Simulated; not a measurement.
WOs3 at 2 levels of theory: results, times and hardware

The system is a crystal of composition WOs3. A relaxation of cell and atoms at the r²SCAN level (4 atoms, 6×6×6 k mesh) took 30 s, on 1 thread of an Arm Neoverse V2.

Starting cell: 4 atoms, space group Fm-3m, edges of 4.449 Å, angles of 60°, 15.57 Å³ per atom. Relaxations of cell and atoms, run with an electronic-structure code. Settings: a 6×6×6 k mesh; no spin polarisation.

Method  Basis        Relaxed volume (Å³/atom)  Gap (eV)  Wall time  Hardware
PBE     PAW, 420 eV  15.08                     none      19 s       1 thread, AMD EPYC 7R43 (Zen 3)
r²SCAN  PAW, 500 eV  14.81                     none      30 s       1 thread, Arm Neoverse V2

No ratio is drawn from the two times, since the runs differ in hardware and settings.

The r²SCAN run was launched with:
    dft run input.yaml --threads 1 --pin off --max-ram 3072MiB --backend cpu --events-out ev --progress --plain --runs-dir out

Each time is the wall time of a single run on a host shared with other jobs, which makes it rough. The program was a development build of December 2026, and later builds may differ in speed. The results hold for the settings shown, and need not be converged.
